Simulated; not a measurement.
# How long does HSE06 take for HfB23O36?

The system is a supercell of composition HfB23O36. A run at the HSE06 level (60 atoms, 1×1×1 shifted k mesh) finished in 4.2 min, on 8 threads of an Arm Neoverse V2, building on an earlier run. Every run below took under five minutes.

Cell: 60 atoms, edges of 11.257, 11.257 and 9.429 Å, angles of 131.3°, 131.3° and 84°, 9.13 Å³ per atom. Single points with forces, run with an electronic-structure code. Settings: spin-polarised; total moment held. Hardware for each run: 8 threads of an Arm Neoverse V2.

| Method | Basis | k mesh | Gap (eV) | Largest force (eV/Å) | Net moment (μB) | Wall time | Notes |
| --- | --- | --- | --- | --- | --- | --- | --- |
| PBEsol | PAW (an earlier set), 420 eV | 2×2×2 shifted | 0.91 | 0.110 | 1.00 | 49 s | started from an earlier run; also populations, field gradients and analysis of states |
| r²SCAN | PAW (an earlier set), 500 eV | 1×1×1 shifted | 1.66 | 0.391 | 1.00 | 41 s |  |
| HSE06 | PAW (an earlier set), 420 eV | 1×1×1 shifted | 2.36 | 0.606 | 1.00 | 4.2 min | started from an earlier run; also populations, field gradients and analysis of states |

No ratio to PBEsol is drawn for r²SCAN or HSE06, since the runs differ in settings.

The HSE06 run was launched with `dft run input.yaml --threads 8 --pin off --max-ram 19783MiB --backend cpu --events-out ev --progress --plain --runs-dir out`.

Times are wall-clock times, each measured once on a shared host, where other jobs can slow it. The program was a development build of December 2026, and later builds may differ in speed. With spin, its times can include a search for a lower state. Gaps lie between the cell's highest filled and lowest empty level on the k mesh. The 1×1×1 and 2×2×2 meshes are coarse, and a denser one would cost more. Results belong to these settings; their convergence is not shown here.
